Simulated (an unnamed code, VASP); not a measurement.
Ba2GeSe4 at 2 levels of theory: results, times and hardware

The system is a crystal of composition Ba2GeSe4. A relaxation of cell and atoms at the r²SCAN+rVV10 level (7 atoms, 6×6×6 k mesh) needed 2.2 min in the unnamed code, on 4 threads of an Arm Neoverse V1.

Starting cell: 7 atoms, space group I4/mmm, edges of 8.753 Å, angles of 146.7°, 146.7° and 47.8°, 28.78 Å³ per atom. Relaxation of cell and atoms, run with the unnamed code. Further output: fields on a grid. Settings: plane waves to 500 eV with PAW; a 6×6×6 k mesh; no spin polarisation. r²SCAN+rVV10 took 2.2 min on 4 threads of an Arm Neoverse V1. Result: relaxed volume 29.30 Å³/atom, no gap.

The cell is the same as at the start above. Single point with forces and stress, run with VASP 6.6.1. Settings: plane waves to 500 eV with PAW (Ba_sv, Ge_d, Se); a 6×6×6 k mesh; no spin polarisation. PBEsol, with 1 MPI rank on an AMD EPYC (Zen 5). Result: no gap, pressure 0.5 GPa, largest force 0.023 eV/Å.

The r²SCAN+rVV10 run was launched with:
    dft run input.yaml --threads 4 --pin off --max-ram 4608MiB --backend cpu --events-out ev --progress --plain --runs-dir out

Times are wall-clock times, each measured once on a shared host, where other jobs can slow it. The times of the unnamed code are those of a development build of December 2026. Results belong to these settings; their convergence is not shown here.
